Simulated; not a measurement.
# The cost of calculations on Al27As26

The system is a supercell of composition Al27As26 with a charge of +1 per cell. A run at the r²SCAN level (53 atoms, 2×2×2 k mesh) took 3.6 min, on 4 threads of an Arm Neoverse V1. Every run below took under five minutes.

Starting cell: 53 atoms, edges of 12.008 Å, angles of 60°, 23.10 Å³ per atom. Relaxation of the atoms, computed with an electronic-structure code. Further output: populations, fields on a grid and field gradients. Settings: plane waves to 420 eV with PAW; a 2×2×2 k mesh; spin-polarised. PBE took 3.4 min on 4 threads of an Arm Neoverse V1. Result: gap 0.88 eV.

Cell: 53 atoms, edges of 12.008 Å, angles of 60°, 23.10 Å³ per atom. Its atoms' positions may differ from those above. Single point with forces, stress, populations and field gradients, run with an electronic-structure code. Settings: plane waves to 500 eV with PAW; a 2×2×2 k mesh; spin-polarised. r²SCAN took 3.6 min on 4 threads of an Arm Neoverse V1. Result: gap 1.16 eV, largest force 0.181 eV/Å.

The r²SCAN run was launched with `dft run input.yaml --threads 4 --pin off --max-ram 10240MiB --backend cpu --events-out ev --progress --plain --runs-dir out`.

Each time is the wall time of a single run on a shared host, where other jobs can slow it. The times of the program are those of a development build of December 2026. With spin, its times can include a search for a lower state. Gaps lie between the cell's highest filled and lowest empty level on the k mesh. Some runs may not have reached the lowest state. The results hold for the settings shown, and need not be converged.
